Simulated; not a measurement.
# Timings for CH5FNSc: LDA, CCSD(T) and more

CH5FNSc (SMILES [CH3][Sc]([NH2])[F]) has 9 atoms, and is taken here as neutral and with spin multiplicity 1. A run at the CCSD(T)/def2-TZVPP level (227 basis functions) finished in 46 s, on 4 threads of an Intel Xeon Platinum 8581C (Emerald Rapids).

Neighbour distances include: Sc–F 1.85 Å, Sc–N 1.97 Å, Sc–C 2.19 Å, N–H 1.01 Å. Single points, computed with an electronic-structure code. Hardware for each run: 4 threads of an Intel Xeon Platinum 8581C (Emerald Rapids).

| Method | Basis | Energy (hartree) | Correlation energy (hartree) | HOMO–LUMO gap (eV) | Dipole (D) | Wall time | Notes |
| --- | --- | --- | --- | --- | --- | --- | --- |
| LDA | def2-TZVPP (227 functions) | −953.20419 | – | 2.95 | – | 0.70 s |  |
| revPBE-D4 | def2-TZVPP (227 functions) | −956.47577 | – | 3.09 | – | 1.0 s |  |
| B97M-V | def2-TZVPP (227 functions) | −956.38237 | – | 3.48 | – | 3.7 s |  |
| r²SCAN-D4 | def2-TZVPP (227 functions) | −956.49459 | – | 3.62 | 2.00 | 1.9 s | also forces |
| HSE06-D4 | def2-TZVPP (227 functions) | −956.20501 | – | 4.50 | – | 1.6 s |  |
| PBE0-D4 | def2-TZVPP (227 functions) | −956.22331 | – | 5.28 | – | 1.4 s |  |
| r²SCAN0-D4 | def2-TZVPP (227 functions) | −956.45071 | – | 5.68 | – | 2.0 s |  |
| PBE-QIDH | def2-TZVPP (227 functions) | −956.08506 | – | – | – | 2.7 s | 8 frozen orbitals |
| MP2 | def2-QZVPP (414 functions) | −955.71112 | −1.04717 | – | – | 8.5 s | 8 frozen orbitals |
| RPA@PBE | def2-TZVPP (227 functions) | −956.07762 | −1.51583 | – | – | 3.6 s | 8 frozen orbitals |
| CCSD(T) | def2-TZVPP (227 functions) | −955.66183 | −1.02090 | – | – | 46 s | 8 frozen orbitals |

At the same numerical settings on the same kind of machine, PBE-QIDH/def2-TZVPP took about 2.7 times as long as revPBE-D4/def2-TZVPP, RPA@PBE/def2-TZVPP about 3.6 times and CCSD(T)/def2-TZVPP about 46 times. No ratio to revPBE-D4/def2-TZVPP is drawn for r²SCAN-D4/def2-TZVPP or MP2/def2-QZVPP, since the runs differ in settings.

The CCSD(T)/def2-TZVPP run was launched with `dft run in.yaml --threads 4 --pin off --events-out ev --progress --plain --max-ram 10444MiB`.

Each time is the wall time of a single run on a shared host, where other jobs can slow it. The times of the program are those of a development build of December 2026. Unless noted, its times include a search for a lower state from other starts. The results hold for the settings shown, and need not be converged.
